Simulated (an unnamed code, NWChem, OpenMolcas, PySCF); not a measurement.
How long does MP2 take for BPH4?

BPH4 (SMILES BP) has 6 atoms, and is taken here as neutral and with spin multiplicity 1.

Neighbour distances: B–P 1.84 Å, P–H 1.38 Å, B–H 1.17 Å. Single points, computed with the unnamed code.

Method               Basis                  Energy (hartree)  Correlation energy (hartree)  Wall time  Hardware                         Notes
PBE                  STO-3G (18 functions)  −364.17290        –                             0.66 s     1 thread, AMD EPYC 7R13 (Zen 3)
SVWN5                STO-3G (18 functions)  −362.77322        –                             0.44 s     1 thread, AMD EPYC 7R13 (Zen 3)
r²SCAN               STO-3G (18 functions)  −364.35898        –                             1.4 s      1 thread, AMD EPYC 7R13 (Zen 3)
HF                   STO-3G (18 functions)  −363.58731        –                             0.10 s     1 thread, AMD EPYC 7R13 (Zen 3)
HSE06                STO-3G (18 functions)  −364.22591        –                             0.81 s     1 thread, AMD EPYC 7R13 (Zen 3)
PBE0                 STO-3G (18 functions)  −364.23534        –                             0.64 s     1 thread, AMD EPYC 7R13 (Zen 3)
ωB97M-V              STO-3G (18 functions)  −364.40886        –                             7.8 s      1 thread, AMD EPYC 7R13 (Zen 3)
B2PLYP               STO-3G (18 functions)  −364.18481        –                             0.91 s     1 thread, AMD EPYC 7R13 (Zen 3)  6 frozen orbitals
MP2                  STO-3G (18 functions)  −363.65876        −0.07145                      0.10 s     1 thread, AMD EPYC 7R13 (Zen 3)  6 frozen orbitals
RPA@PBE              STO-3G (18 functions)  −363.74783        −0.17685                      0.97 s     1 thread, AMD EPYC 7R13 (Zen 3)  6 frozen orbitals
FIC-NEVPT4(SD)(2,5)  ANO-R1 (52 functions)  −368.81889        –                             2.8 s      1 thread, Arm Neoverse V2        low accuracy setting
CCSD(T)              STO-3G (18 functions)  −363.68952        −0.10221                      0.12 s     1 thread, AMD EPYC 7R13 (Zen 3)  6 frozen orbitals
CCSDT                STO-3G (18 functions)  −363.68998        −0.10266                      0.22 s     1 thread, AMD EPYC 7R13 (Zen 3)  6 frozen orbitals
CCSDT(Q)             STO-3G (18 functions)  −363.68999        −0.10267                      0.24 s     1 thread, AMD EPYC 7R13 (Zen 3)  6 frozen orbitals
CCSDTQ               STO-3G (18 functions)  −363.68997        −0.10265                      2.3 s      1 thread, AMD EPYC 7R13 (Zen 3)  6 frozen orbitals
full CI              STO-3G (18 functions)  −363.68996        –                             3.6 s      1 thread, AMD EPYC 7R13 (Zen 3)  6 frozen orbitals

On like hardware and at like settings, ωB97M-V/STO-3G took about 5.7 times as long as r²SCAN/STO-3G, and full CI/STO-3G about 2.6 times. No ratio to r²SCAN/STO-3G is drawn for the other higher levels, because of different hardware or settings or a very short run. CCSDTQ/STO-3G lies 0.45 millihartree below CCSD(T)/STO-3G.

Another geometry was used too. Neighbour distances: B–P 1.86 Å, P–H 1.42 Å, B–H 1.21 Å. NMR calculations, run with PySCF 2.14.0 (with in-house routines). Settings: pcSseg-2 (135 functions); density fitting. Hardware for each run: 1 thread of an Arm Neoverse V2.

Method  Mean H shielding (ppm)  HOMO–LUMO gap (eV)
PBE     24.86                   3.76
B3LYP   25.32                   5.30

Neighbour distances: B–P 1.84 Å, P–H 1.38 Å, B–H 1.17 Å. Single points, computed with OpenMolcas 26.06. Settings: STO-3G (18 functions). Each one ran with 1 thread of an Arm Neoverse V2.

Method   Energy (hartree)  Correlation energy (hartree)  HOMO–LUMO gap (eV)  Dipole (D)  Notes
PBE      −364.17290        –                             4.39                1.30
r²SCAN   −364.35901        –                             4.99                1.16
HF       −363.58731        –                             14.13               0.71
B3LYP    −364.41095        –                             6.21                1.08
B2PLYP   −364.18481        –                             –                   –           6 frozen orbitals
MP2      −363.65876        −0.07145                      –                   –           6 frozen orbitals
CISD     −363.68319        −0.09588                      –                   –           6 frozen orbitals
CCSD(T)  −363.68952        −0.10221                      –                   –           6 frozen orbitals

MP2 gives 70 % of the correlation energy of CCSD(T).

The geometry is the same as just above. Single points with forces, run with NWChem 7.3.0. Each run used 1 thread of an Intel Xeon Platinum 8375C (Ice Lake).

Method     Basis                    Energy (hartree)  Correlation energy (hartree)  HOMO–LUMO gap (eV)  Dipole (D)  Notes
TPSS       pcseg-1 (52 functions)   −368.59202        –                             4.17                0.88
CAM-B3LYP  pcseg-1 (52 functions)   −368.53753        –                             8.25                0.87
MP2        6-311G** (68 functions)  −367.95194        −0.21850                      –                   –           6 frozen orbitals

The MP2/6-311G** run was launched with:
    nwchem bh4p.nw > bh4p.out

Each time is the wall time of a single run on a host shared with other jobs, which makes it rough. The unnamed code was a development build of December 2026, and later builds may differ in speed. Unless noted, its times include a search for a lower state from other starts. The results hold for the settings shown, and need not be converged.
